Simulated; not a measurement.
# CrTl4I6: results and run times by method

The system is a periodic cell of composition CrTl4I6. A run at the r²SCAN level (22 atoms, 4×4×3 k mesh) finished in 7.4 min, on 6 threads of an Arm Neoverse N1.

Cell: 22 atoms, space group Cccm, edges of 9.030, 9.030 and 9.602 Å, angles of 90°, 90° and 91.5°, 35.57 Å³ per atom. Single points with forces and stress, computed with an electronic-structure code. Settings: spin-polarised.
- PBE (plane waves to 420 eV with PAW; 2×2×2 mesh; also populations): 2.0 min on 4 threads of an Intel Xeon at 2.5 GHz (Skylake/Cascade Lake); gap 0.28 eV, pressure 1.4 GPa, largest force 0.299 eV/Å, net moment 0.00 μB
- r²SCAN (plane waves to 500 eV with PAW (an earlier set); 4×4×3 mesh; also fields on a grid): 7.4 min on 6 threads of an Arm Neoverse N1; gap 0.54 eV, pressure 1.0 GPa, largest force 0.266 eV/Å, net moment 8.00 μB

No cost ratio is given, since the runs differ in hardware and settings.

The r²SCAN run was launched with `dft run input.yaml --threads 6 --pin off --max-ram 14336MiB --backend cpu --events-out ev --progress --plain --runs-dir out`.

Each time is the wall time of a single run on a shared host, where other jobs can slow it. The program was a development build of December 2026, and later builds may differ in speed. With spin, its times can include a search for a lower state. Gaps are read on the k mesh, which can miss the band edges. Some runs may not have reached the lowest state. Results belong to these settings; their convergence is not shown here.
